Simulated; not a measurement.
# The cost of calculations on Li2Pt

The system is a crystal of composition Li2Pt. A run at the r²SCAN level (3 atoms, 16×16×16 k mesh) needed 23 s, on 1 thread of an Arm Neoverse V2. Every run below took under a minute.

Starting cell: 3 atoms, space group I4/mmm, edges of 4.771 Å, angles of 142.3°, 142.3° and 54.4°, 13.46 Å³ per atom. Relaxation of cell and atoms, computed with an electronic-structure code. Settings: plane waves to 420 eV with PAW; a 16×16×16 k mesh; no spin polarisation. PBE took 34 s on 1 thread of an Arm Neoverse V2. Result: relaxed volume 13.54 Å³/atom, no gap.

Another cell: 3 atoms, space group I4/mmm, edges of 4.781 Å, angles of 142.3°, 142.3° and 54.4°, 13.54 Å³ per atom. Single point with forces and stress, run with an electronic-structure code. Settings: plane waves to 500 eV with PAW; a 16×16×16 k mesh; no spin polarisation. r²SCAN took 23 s on 1 thread of an Arm Neoverse V2. Result: no gap, pressure −1.9 GPa, largest force 0.100 eV/Å.

The r²SCAN run was launched with `dft run input.yaml --threads 1 --pin off --max-ram 2560MiB --backend cpu --events-out ev --progress --plain --runs-dir out`.

Each time is the wall time of a single run on a host shared with other jobs, which makes it rough. The program was a development build of December 2026, and later builds may differ in speed. Results belong to these settings; their convergence is not shown here.
